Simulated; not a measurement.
# What PBE and CCSD(T) cost for C3H6O3

C3H6O3 (SMILES O=CCOCO) has 12 atoms, and is taken here as neutral and with spin multiplicity 1. A run at the CCSD(T)/def2-TZVPP level (270 basis functions) finished in 5.6 min, on 4 threads of an Arm Neoverse V1. Every run below took under ten minutes.

Neighbour distances: C–O 1.20 to 1.40 Å, C–C 1.51 Å, O–H 0.96 Å, C–H 1.09 to 1.11 Å. Single points, computed with an electronic-structure code. Each run used 4 threads of an Arm Neoverse V1.

| Method | Basis | Energy (hartree) | Correlation energy (hartree) | HOMO–LUMO gap (eV) | Dipole (D) | Wall time | Notes |
| --- | --- | --- | --- | --- | --- | --- | --- |
| PBE-D4 | def2-TZVPP (270 functions) | −343.33240 | – | 3.82 | 2.88 | 2.8 s | also forces |
| r²SCAN-D4 | def2-TZVPP (270 functions) | −343.53405 | – | 4.37 | 2.98 | 5.5 s | also forces |
| PBE0-D4 | def2-TZVPP (270 functions) | −343.33863 | – | 6.60 | – | 3.0 s |  |
| ωB97M-V | def2-TZVPP (270 functions) | −343.59570 | – | 11.31 | 3.01 | 12 s | also forces |
| ωB97X-V | def2-TZVPP (270 functions) | −343.60537 | – | 11.48 | – | 8.5 s |  |
| B2PLYP | def2-TZVPP (270 functions) | −343.46351 | – | – | – | 7.0 s | 6 frozen orbitals |
| MP2 | def2-QZVPP (522 functions) | −343.10386 | −1.28690 | – | – | 33 s | 6 frozen orbitals |
| CCSD(T) | def2-TZVPP (270 functions) | −343.07590 | −1.27467 | – | – | 5.6 min | 6 frozen orbitals |

At the same numerical settings on the same kind of machine, r²SCAN-D4/def2-TZVPP took about 2.0 times as long as PBE-D4/def2-TZVPP, and ωB97M-V/def2-TZVPP about 4.3 times. No ratio to PBE-D4/def2-TZVPP is drawn for the other higher levels, since the runs differ in settings.

The CCSD(T)/def2-TZVPP run was launched with `dft run in.yaml --threads 4 --pin off --events-out ev --progress --plain --max-ram 10444MiB`.

Times are wall-clock times, each measured once on a shared host, where other jobs can slow it. The times of the program are those of a development build of December 2026. Unless noted, its times include a search for a lower state from other starts. The results hold for the settings shown, and need not be converged.
